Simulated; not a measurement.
# Timings for C4H4F2N2: r²SCAN, CCSD(T) and more

C4H4F2N2 (SMILES Cn1cc(F)nc1F) has 12 atoms, and is taken here as neutral and with spin multiplicity 1. A run at the CCSD(T)/def2-SVP level (132 basis functions) finished in 25 s, on 4 threads of an Arm Neoverse V1.

Neighbour distances: C–F 1.31 to 1.32 Å, C–N 1.30 to 1.44 Å, C–C 1.37 Å, C–H 1.09 to 1.10 Å. Single points, computed with an electronic-structure code. Hardware for each run: 4 threads of an Arm Neoverse V1.

| Method | Basis | Energy (hartree) | Correlation energy (hartree) | Wall time | Notes |
| --- | --- | --- | --- | --- | --- |
| MP2 | def2-TZVPP (304 functions) | −463.26048 | −1.52391 | 6.3 s | 8 frozen orbitals |
| CCSD(T) | def2-SVP (132 functions) | −462.47538 | −1.28229 | 25 s | 8 frozen orbitals |

No cost ratio is given, since the runs differ in settings.

Another geometry was used too. Neighbour distances: C–F 1.32 to 1.33 Å, C–N 1.30 to 1.44 Å, C–C 1.36 Å, C–H 1.07 to 1.09 Å. Single point, run with an electronic-structure code. Settings: def2-SVP (132 functions); no search from other starts. r²SCAN-D4 took 1.8 s on 4 threads of an Arm Neoverse V1. Result: energy −463.42449 hartree.

The CCSD(T)/def2-SVP run was launched with `dft run input.yaml --threads 4 --pin off --max-ram 7830MiB --events-out events.jsonl --progress --plain --runs-dir runs`.

Times are wall-clock times, each measured once on a shared host, where other jobs can slow it. The program was a development build of December 2026, and later builds may differ in speed. Unless noted, its times include a search for a lower state from other starts. Results belong to these settings; their convergence is not shown here.
